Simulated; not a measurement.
# How long does HSE06 take for CaGeO3?

The system is a crystal of composition CaGeO3. A run at the HSE06 level (5 atoms, 4×4×4 k mesh) needed 24 s, on 2 threads of an Arm Neoverse V1. Every run below took under a minute.

Cell: 5 atoms, space group Pm-3m, edges of 3.733 Å, angles of 90°, 10.40 Å³ per atom. Single points with forces and stress, computed with an electronic-structure code. Settings: no spin polarisation.

| Method | Basis | k mesh | Gap (eV) | Pressure (GPa) | Wall time | Hardware | Notes |
| --- | --- | --- | --- | --- | --- | --- | --- |
| PBE | PAW, 420 eV | 8×8×8 | 1.01 | 7.6 | 2.1 s | 2 threads, Arm Neoverse V1 | also bands on a path and fields on a grid |
| r²SCAN | PAW, 500 eV | 6×6×6 | 1.71 | 0.0 | 2.7 s | 2 threads, Arm Neoverse V1 |  |
| HSE06 | PAW, 420 eV | 4×4×4 | 2.79 | −0.3 | 24 s | 2 threads, Arm Neoverse V1 | also bands on a path and fields on a grid |
| PBE0 | PAW, 420 eV | 4×4×4 | 3.52 | −0.4 | 41 s | 1 × NVIDIA H100 + 2 threads, AMD EPYC 7R13 (Zen 3) | also bands on a path |

No ratio to PBE is drawn for r²SCAN, HSE06 or PBE0, since the runs differ in hardware or settings.

Starting cell: 5 atoms, space group Pm-3m, edges of 3.782 Å, angles of 90°, 10.82 Å³ per atom. Relaxations of cell and atoms, run with an electronic-structure code. Settings: a 6×6×6 k mesh; no spin polarisation. Each run used 2 threads of an AMD EPYC 7R13 (Zen 3).

| Method | Basis | Relaxed volume (Å³/atom) | Gap (eV) | Wall time |
| --- | --- | --- | --- | --- |
| PBEsol | PAW, 420 eV | 10.45 | 0.87 | 3.9 s |
| r²SCAN | PAW, 500 eV | 10.40 | 1.71 | 6.3 s |

No ratio is drawn from the two times, since the runs differ in settings.

The HSE06 run was launched with `dft run input.yaml --threads 2 --pin off --max-ram 2211MiB --backend cpu --events-out ev --progress --plain --runs-dir out`.

Each time is the wall time of a single run on a host shared with other jobs, which makes it rough. Other jobs may have used the GPU too. The program was a development build of December 2026, and later builds may differ in speed. Gaps are read on the k mesh, which can miss the band edges. The results hold for the settings shown, and need not be converged.
